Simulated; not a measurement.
What HF and r²SCAN cost for CH5BCaGe

CH5BCaGe has 9 atoms, and is taken here as neutral and with spin multiplicity 1. A run at the r²SCAN-D4/def2-SVP level (109 basis functions) finished in 2.6 s, on 2 threads of an Intel Xeon at 2.7 GHz.

Neighbour distances include: Ca–Ge 2.82 Å, Ge–C 1.90 Å, Ca–C 2.44 Å, Ca–B 2.43 Å. Single points, run with an electronic-structure code. Hardware for each run: 2 threads of an Intel Xeon at 2.7 GHz.

Method     Basis                     Energy (hartree)  Wall time  Notes
r²SCAN-D4  def2-SVP (109 functions)  −2819.99054       2.6 s      no search from other starts
HF         STO-3G (46 functions)     −2786.21678       0.57 s

No cost ratio is given, since the runs differ in settings.

The r²SCAN-D4/def2-SVP run was launched with:
    dft run input.yaml --threads 2 --pin off --max-ram 4350MiB --events-out events.jsonl --progress --plain --runs-dir runs

Each time is the wall time of a single run on a host shared with other jobs, which makes it rough. The times of the program are those of a development build of December 2026. Unless noted, its times include a search for a lower state from other starts. Results belong to these settings; their convergence is not shown here.
